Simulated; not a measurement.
# CHBF: results and run times by method

CHBF (SMILES [CH+]=BF) has 4 atoms, and is taken here with a charge of +1 and with spin multiplicity 1. A run at the CCSD(T)/def2-TZVPP level (107 basis functions) needed 4.6 s, on 2 threads of an Arm Neoverse V1. Every run below took under ten seconds.

Neighbour distances: B–F 1.23 Å, B–C 1.48 Å, C–H 1.09 Å. Single points, run with an electronic-structure code. Settings: def2-TZVPP (107 functions). Each one ran with 2 threads of an Arm Neoverse V1.
- PBE-D4: 1.1 s; energy −162.80859 hartree
- r²SCAN-D4: 2.1 s; energy −162.91140 hartree
- B3LYP-D4: 0.95 s; energy −163.00772 hartree
- PBE0-D4: 0.90 s; energy −162.81468 hartree, HOMO–LUMO gap 2.46 eV
- ωB97M-V: 6.5 s; energy −162.95539 hartree
- CCSD(T) (3 frozen orbitals): 4.6 s; energy −162.70020 hartree, correlation energy −0.47396 hartree

On like hardware and at like settings, r²SCAN-D4 took about 1.8 times as long as PBE-D4, ωB97M-V about 5.7 times and CCSD(T) about 4.0 times. No ratio to PBE-D4 is drawn for B3LYP-D4 or PBE0-D4, because of a very short run.

The CCSD(T) run was launched with `dft run in.yaml --threads 2 --pin off --events-out ev --progress --plain --max-ram 4352MiB`.

Times are wall-clock times, each measured once on a host shared with other jobs, which makes it rough. The program was a development build of December 2026, and later builds may differ in speed. Unless noted, its times include a search for a lower state from other starts. Results belong to these settings; their convergence is not shown here.
